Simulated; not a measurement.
# C4H8N2: results and run times by method

C4H8N2 (SMILES NC=CC=CN) has 14 atoms, and is taken here as neutral and with spin multiplicity 1. A run at the CCSD(T)/def2-SVP level (124 basis functions) took 41 s, on 2 threads of an Intel Xeon at 2.5 GHz (Skylake/Cascade Lake). Every run below took under a minute.

Neighbour distances: C–N 1.39 Å, C–C 1.35 to 1.45 Å, N–H 1.01 to 1.02 Å, C–H 1.09 to 1.10 Å. Single points, computed with an electronic-structure code. Each run used 2 threads of an Intel Xeon at 2.5 GHz (Skylake/Cascade Lake).
- MP2 (def2-TZVPP, 298 functions; 6 frozen orbitals): 24 s; energy −266.16336 hartree, correlation energy −1.07310 hartree
- CCSD(T) (def2-SVP, 124 functions; 6 frozen orbitals): 41 s; energy −265.74926 hartree, correlation energy −0.96004 hartree

No cost ratio is given, since the runs differ in settings.

Another geometry was used too. Neighbour distances: C–N 1.39 Å, C–C 1.34 to 1.44 Å, N–H 1.01 Å, C–H 1.08 Å. Single point, computed with an electronic-structure code. Settings: def2-SVP (124 functions); no search from other starts. r²SCAN-D4 took 4.2 s on 2 threads of an Intel Xeon at 2.5 GHz (Skylake/Cascade Lake). Result: energy −266.35406 hartree, HOMO–LUMO gap 3.63 eV.

The CCSD(T)/def2-SVP run was launched with `dft run input.yaml --threads 2 --pin off --max-ram 5220MiB --events-out events.jsonl --progress --plain --runs-dir runs`.

Times are wall-clock times, each measured once on a host shared with other jobs, which makes it rough. The times of the program are those of a development build of December 2026. Unless noted, its times include a search for a lower state from other starts. The results hold for the settings shown, and need not be converged.
